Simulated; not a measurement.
# How long does PBE0 take for C5H5F3Zr?

C5H5F3Zr has 14 atoms, and is taken here as neutral and with spin multiplicity 3, which need not be its ground state. A run at the PBE0-D4/def2-TZVP level (318 basis functions) took 87 s, on 4 threads of an Arm Neoverse V2.

Neighbour distances: Zr–F 1.91 Å, Zr–C 2.51 to 2.52 Å, C–C 1.41 to 1.42 Å, C–H 1.09 Å. Single points, run with an electronic-structure code. Settings: def2-TZVP (318 functions); unrestricted; no search from other starts; core potential. Each run used 4 threads of an Arm Neoverse V2.

| Method | Energy (hartree) | Wall time | Notes |
| --- | --- | --- | --- |
| PBE-D4 | −539.93932 | 29 s | started from an earlier run |
| r²SCAN-D4 | −540.24635 | 58 s | started from an earlier run |
| PBE0-D4 | −539.92085 | 87 s |  |

No ratio to PBE-D4 is drawn for r²SCAN-D4 or PBE0-D4, because of different settings or a start from an earlier run.

The PBE0-D4 run was launched with `dft run in.yaml --threads 4 --pin off --events-out ev --progress --plain --max-ram 4787MiB`.

Times are wall-clock times, each measured once on a host shared with other jobs, which makes it rough. The times of the program are those of a development build of December 2026. Results belong to these settings; their convergence is not shown here.
